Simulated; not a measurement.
Timings for ZnBGePH3: HF and r²SCAN

ZnBGePH3 has 7 atoms, and is taken here with a charge of +1 and with spin multiplicity 1. A run at the r²SCAN-D4/def2-SVP level (110 basis functions) finished in 1.8 s, on 2 threads of an Intel Xeon at 2.7 GHz. Every run below took under ten seconds.

Neighbour distances include: Ge–P 2.24 Å, Zn–B 2.10 Å, B–P 1.97 Å, P–H 1.42 Å. Single points, computed with an electronic-structure code. Each one ran with 2 threads of an Intel Xeon at 2.7 GHz.

Method     Basis                     Energy (hartree)  Wall time  Notes
r²SCAN-D4  def2-SVP (110 functions)  −4223.39153       1.8 s      no search from other starts
HF         STO-3G (53 functions)     −4171.86846       3.3 s

No cost ratio is given, since the runs differ in settings.

The r²SCAN-D4/def2-SVP run was launched with:
    dft run input.yaml --threads 2 --pin off --max-ram 4350MiB --events-out events.jsonl --progress --plain --runs-dir runs

Times are wall-clock times, each measured once on a host shared with other jobs, which makes it rough. The program was a development build of December 2026, and later builds may differ in speed. Unless noted, its times include a search for a lower state from other starts. The results hold for the settings shown, and need not be converged.
